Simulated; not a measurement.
# How long does CCSD(T) take for C3H11BSi?

C3H11BSi (SMILES BC(C)(C)[SiH3]) has 16 atoms, and is taken here as neutral and with spin multiplicity 1. A run at the CCSD(T)/def2-TZVPP level (320 basis functions) needed 18 min, on 4 threads of an Arm Neoverse V1.

Neighbour distances include: Si–C 1.93 Å, C–C 1.53 Å, B–C 1.53 Å, Si–H 1.49 Å. Single points, computed with an electronic-structure code. Each one ran with 4 threads of an Arm Neoverse V1.

| Method | Basis | Energy (hartree) | Correlation energy (hartree) | HOMO–LUMO gap (eV) | Dipole (D) | Wall time | Notes |
| --- | --- | --- | --- | --- | --- | --- | --- |
| LDA | def2-TZVPP (320 functions) | −432.68918 | – | 4.24 | – | 1.9 s |  |
| revPBE-D4 | def2-TZVPP (320 functions) | −435.24362 | – | 4.47 | – | 3.2 s |  |
| B97M-V | def2-TZVPP (320 functions) | −435.25739 | – | 4.97 | – | 14 s |  |
| r²SCAN-D4 | def2-TZVPP (320 functions) | −435.19369 | – | 4.94 | 1.13 | 6.5 s | also forces |
| HSE06-D4 | def2-TZVPP (320 functions) | −434.99448 | – | 5.73 | – | 4.8 s |  |
| PBE0-D4 | def2-TZVPP (320 functions) | −435.01224 | – | 6.51 | – | 4.5 s |  |
| r²SCANh-D4 | def2-TZVPP (320 functions) | −435.18922 | – | 5.70 | – | 7.5 s |  |
| PBE-QIDH | def2-TZVPP (320 functions) | −434.89998 | – | – | – | 9.0 s | 9 frozen orbitals |
| MP2 | def2-QZVPP (628 functions) | −434.49538 | −0.81825 | – | – | 45 s | 9 frozen orbitals |
| RPA@PBE | def2-TZVPP (320 functions) | −434.97948 | −1.37394 | – | – | 8.0 s | 9 frozen orbitals |
| CCSD(T) | def2-TZVPP (320 functions) | −434.53088 | −0.86976 | – | – | 18 min | 9 frozen orbitals |

On like hardware and at like settings, PBE-QIDH/def2-TZVPP took about 4.6 times as long as LDA/def2-TZVPP, RPA@PBE/def2-TZVPP about 4.1 times and CCSD(T)/def2-TZVPP about 540 times. No ratio to LDA/def2-TZVPP is drawn for r²SCAN-D4/def2-TZVPP or MP2/def2-QZVPP, since the runs differ in settings.

The CCSD(T)/def2-TZVPP run was launched with `dft run in.yaml --threads 4 --pin off --events-out ev --progress --plain --max-ram 10444MiB`.

Times are wall-clock times, each measured once on a host shared with other jobs, which makes it rough. The times of the program are those of a development build of December 2026. Unless noted, its times include a search for a lower state from other starts. The results hold for the settings shown, and need not be converged.
